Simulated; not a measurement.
# The cost of calculations on GeSi3H

GeSi3H (SMILES [SiH]#[Si][Si]#[Ge]) has 5 atoms, and is taken here as neutral and with spin multiplicity 2. A run at the r²SCAN-D4/def2-SVP level (91 basis functions) needed 6.0 s, on 2 threads of an AMD EPYC 7R43 (Zen 3).

Neighbour distances: Ge–Si 2.20 Å, Si–Si 2.20 Å, Si–H 1.54 Å. Single points, run with an electronic-structure code. Settings: unrestricted. Hardware for each run: 2 threads of an AMD EPYC 7R43 (Zen 3).

| Method | Basis | Energy (hartree) | Wall time | Notes |
| --- | --- | --- | --- | --- |
| r²SCAN-D4 | def2-SVP (91 functions) | −2945.32178 | 6.0 s | no search from other starts |
| HF | STO-3G (46 functions) | −2908.87251 | 15 s |  |

No ratio is drawn from the two times, since the runs differ in settings. ⟨S²⟩ of the unrestricted determinant reaches 2.20, against 0.75 for a pure spin state.

The r²SCAN-D4/def2-SVP run was launched with `dft run input.yaml --threads 2 --pin off --max-ram 4350MiB --events-out events.jsonl --progress --plain --runs-dir runs`.

Times are wall-clock times, each measured once on a shared host, where other jobs can slow it. The times of the program are those of a development build of December 2026. Unless noted, its times include a search for a lower state from other starts. The results hold for the settings shown, and need not be converged.
